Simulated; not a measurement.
# BSiHCl2: results and run times by method

BSiHCl2 (SMILES [SiH]B(Cl)Cl) has 5 atoms, and is taken here as neutral and with spin multiplicity 3, which need not be its ground state. A run at the r²SCAN-D4/def2-SVP level (73 basis functions) needed 1.8 s, on 2 threads of an Intel Xeon Platinum 8259CL (Cascade Lake).

Neighbour distances: B–Cl 1.76 to 1.77 Å, B–Si 1.89 Å, Si–H 1.47 Å. Single points, run with an electronic-structure code. Settings: unrestricted. Each run used 2 threads of an Intel Xeon Platinum 8259CL (Cascade Lake).
- r²SCAN-D4 (def2-SVP, 73 functions; no search from other starts): 1.8 s; energy −1234.84067 hartree
- HF (STO-3G, 33 functions): 0.28 s; energy −1219.71377 hartree

No ratio is drawn from the two times, since the runs differ in settings.

The r²SCAN-D4/def2-SVP run was launched with `dft run input.yaml --threads 2 --pin off --max-ram 4350MiB --events-out events.jsonl --progress --plain --runs-dir runs`.

Times are wall-clock times, each measured once on a host shared with other jobs, which makes it rough. The program was a development build of December 2026, and later builds may differ in speed. Unless noted, its times include a search for a lower state from other starts. The results hold for the settings shown, and need not be converged.
